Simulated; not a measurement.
C6H4N2: results and run times by method

C6H4N2 has 12 atoms, and is taken here with a charge of +1 and with spin multiplicity 2. A run at the CCSD(T)/def2-TZVPP level (304 basis functions) needed 26 s, on one NVIDIA H100 GPU and 2 threads of an AMD EPYC 7R13 (Zen 3). Every run below took under a minute.

Neighbour distances: C–N 1.15 to 1.33 Å, C–C 1.38 to 1.42 Å, C–H 1.08 to 1.09 Å. Single points, run with an electronic-structure code. Settings: unrestricted. Each one ran with one NVIDIA H100 GPU and 2 threads of an AMD EPYC 7R13 (Zen 3).

Method     Basis                       Energy (hartree)  Correlation energy (hartree)  Wall time  Notes
PBE-D4     def2-TZVPP (304 functions)  −339.88654        –                             7.5 s
r²SCAN-D4  def2-TZVPP (304 functions)  −340.09690        –                             27 s
B3LYP-D4   def2-TZVPP (304 functions)  −340.30462        –                             15 s
PBE0-D4    def2-TZVPP (304 functions)  −339.88601        –                             8.0 s
ωB97M-V    def2-TZVPP (304 functions)  −340.16570        –                             12 s
B2PLYP     def2-TZVPP (304 functions)  −340.00203        –                             6.0 s      8 frozen orbitals
MP2        def2-QZVPP (576 functions)  −339.53308        −1.29307                      8.5 s      8 frozen orbitals
CCSD(T)    def2-TZVPP (304 functions)  −339.55410        −1.32780                      26 s       8 frozen orbitals

No ratio to PBE-D4/def2-TZVPP is drawn for the higher levels, because of different settings or searches for a lower state. ⟨S²⟩ of the unrestricted determinant reaches 1.06, against 0.75 for a pure spin state. A busy host probably lengthened the runs of B3LYP-D4/def2-TZVPP, ωB97M-V/def2-TZVPP and CCSD(T)/def2-TZVPP.

The CCSD(T)/def2-TZVPP run was launched with:
    dft run in.yaml --threads 2 --pin off --events-out ev --progress --plain --max-ram 22528MiB --backend cuda --devices 0, --max-vram 18GiB

Each time is the wall time of a single run on a shared host, where other jobs can slow it. Other jobs may have used the GPU too. The times of the program are those of a development build of December 2026. Unless noted, its times include a search for a lower state from other starts. The results hold for the settings shown, and need not be converged.
